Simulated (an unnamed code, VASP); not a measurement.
# What r²SCAN cost for Hf2Ni

The system is a crystal of composition Hf2Ni. A run at the r²SCAN level (3 atoms, 11×11×11 k mesh) took 17 min in VASP, with 1 MPI rank on an AMD EPYC 7R13 (Zen 3).

Starting cell: 3 atoms, space group I4/mmm, edges of 5.866 Å, angles of 149.3°, 149.3° and 43.9°, 17.46 Å³ per atom. Relaxation of cell and atoms, run with the unnamed code. Settings: plane waves to 420 eV with PAW; an 8×8×8 k mesh; no spin polarisation; PBEsol. Result: relaxed volume 17.37 Å³/atom, no gap.

Another cell: 3 atoms, space group I4/mmm, edges of 3.101, 3.101 and 5.871 Å, angles of 74.7°, 74.7° and 90°, 17.45 Å³ per atom. Single point with forces and stress, computed with VASP 6.6.1. Settings: plane waves to 660 eV with PAW (Hf_pv, Ni); an 11×11×11 k mesh; no spin polarisation. r²SCAN took 17 min with 1 MPI rank on an AMD EPYC 7R13 (Zen 3). Result: no gap, pressure 3.3 GPa, largest force 1.824 eV/Å.

The forces show that the atoms are well away from equilibrium. The time of r²SCAN includes a first step with PBE, which took 5.5 min. A busy host probably lengthened the run of r²SCAN.

Each step of the r²SCAN run was launched with `mpirun -np 1 vasp_std > vasp.out`.

Each time is the wall time of a single run on a shared host, where other jobs can slow it. The results hold for the settings shown, and need not be converged.
